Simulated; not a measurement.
# How long does CCSD(T) take for CHCl3Cr?

CHCl3Cr has 6 atoms, and is taken here as neutral and with spin multiplicity 1. A run at the CCSD(T)/def2-TZVP level (193 basis functions) finished in 2.3 min, on 4 threads of an Arm Neoverse V2, building on an earlier run. Every run below took under five minutes.

Neighbour distances: Cr–Cl 2.12 Å, Cr–C 1.57 Å, C–H 1.10 Å. Single points, computed with an electronic-structure code. Settings: no search from other starts. Each run used 4 threads of an Arm Neoverse V2.

| Method | Basis | Energy (hartree) | Correlation energy (hartree) | HOMO–LUMO gap (eV) | Dipole (D) | Wall time | Notes |
| --- | --- | --- | --- | --- | --- | --- | --- |
| PBE-D4 | def2-TZVP (193 functions) | −2463.09723 | – | 1.89 | – | 2.5 s | started from an earlier run |
| revPBE-D4 | def2-TZVP (193 functions) | −2463.58329 | – | 1.91 | – | 2.4 s | started from an earlier run |
| B97M-V | def2-TZVP (193 functions) | −2463.28055 | – | 2.22 | – | 11 s | started from an earlier run |
| r²SCAN-D4 | def2-TZVP (193 functions) | −2463.77176 | – | 2.14 | 2.03 | 6.0 s | started from an earlier run; also forces |
| HF | STO-3G (51 functions) | −2434.11578 | – | 13.79 | – | 0.30 s |  |
| PBE0-D4 | def2-TZVP (193 functions) | −2463.14821 | – | 4.22 | – | 4.0 s | started from an earlier run |
| r²SCANh-D4 | def2-TZVP (193 functions) | −2463.72480 | – | 3.03 | – | 7.0 s | started from an earlier run |
| ωB97M-V | def2-TZVP (193 functions) | −2463.69433 | – | 8.69 | – | 13 s | started from an earlier run |
| RPA@PBE | def2-TZVP (193 functions) | −2462.03497 | −2.04938 | – | – | 4.7 s | 21 frozen orbitals; started from an earlier run |
| CCSD(T) | def2-TZVP (193 functions) | −2461.56775 | −1.44600 | – | – | 2.3 min | 21 frozen orbitals; started from an earlier run |

No ratio to PBE-D4/def2-TZVP is drawn for the higher levels, because of different settings or a start from an earlier run. The T1 diagnostic reaches 0.054, so coupled cluster is less dependable here than usual.

The CCSD(T)/def2-TZVP run was launched with `dft run in.yaml --threads 4 --pin off --events-out ev --progress --plain --max-ram 3916MiB`.

Each time is the wall time of a single run on a shared host, where other jobs can slow it. The times of the program are those of a development build of December 2026. The results hold for the settings shown, and need not be converged.
